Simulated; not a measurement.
# What PBEsol and HSE06 cost for Ba7Hf8CO24

The system is a supercell of composition Ba7Hf8CO24. A run at the HSE06 level (40 atoms, 1×1×1 shifted k mesh) took 2.8 min, on 7 threads of an Arm Neoverse V2. Every run below took under five minutes.

Starting cell: 40 atoms, edges of 8.315 Å, angles of 90°, 14.37 Å³ per atom. Relaxation of the atoms, run with an electronic-structure code. Further output: populations. Settings: plane waves to 420 eV with PAW; a 1×1×1 shifted k mesh; no spin polarisation; symmetry off. PBEsol took 1.7 min on 7 threads of an Arm Neoverse V2. Result: gap 3.03 eV.

Cell: 40 atoms, edges of 8.315 Å, angles of 90°, 14.37 Å³ per atom. Its atoms' positions may differ from those above. Single point with forces, populations and analysis of states, run with an electronic-structure code. Settings: plane waves to 420 eV with PAW; a 1×1×1 shifted k mesh; no spin polarisation; symmetry off. HSE06 took 2.8 min on 7 threads of an Arm Neoverse V2. Result: gap 4.62 eV, largest force 1.598 eV/Å.

The forces show that the atoms are well away from equilibrium.

The HSE06 run was launched with `dft run in.yaml --threads 7 --pin off --max-ram 13300MiB --runs-dir r --events-out ev --progress --plain`.

Each time is the wall time of a single run on a shared host, where other jobs can slow it. The times of the program are those of a development build of December 2026. Gaps lie between the cell's highest filled and lowest empty level on the k mesh. The 1×1×1 mesh is coarse, and a denser one would cost more. Results belong to these settings; their convergence is not shown here.
